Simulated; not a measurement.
What HF and r²SCAN cost for C3H7BZn

C3H7BZn has 12 atoms, and is taken here as neutral and with spin multiplicity 1. A run at the r²SCAN-D4/def2-SVP level (122 basis functions) took 2.3 s, on 2 threads of an Arm Neoverse V2. Every run below took under ten seconds.

Neighbour distances include: Zn–C 2.31 Å, C–C 1.37 Å, B–C 1.52 to 1.58 Å, C–H 1.08 to 1.11 Å. Single points, computed with an electronic-structure code. Each run used 2 threads of an Arm Neoverse V2.

Method     Basis                     Energy (hartree)  Wall time  Notes
r²SCAN-D4  def2-SVP (122 functions)  −1922.24969       2.3 s      no search from other starts
HF         STO-3G (45 functions)     −1897.79154       1.3 s

No cost ratio is given, since the runs differ in settings.

The r²SCAN-D4/def2-SVP run was launched with:
    dft run input.yaml --threads 2 --pin off --max-ram 4350MiB --events-out events.jsonl --progress --plain --runs-dir runs

Times are wall-clock times, each measured once on a shared host, where other jobs can slow it. The times of the program are those of a development build of December 2026. Unless noted, its times include a search for a lower state from other starts. The results hold for the settings shown, and need not be converged.
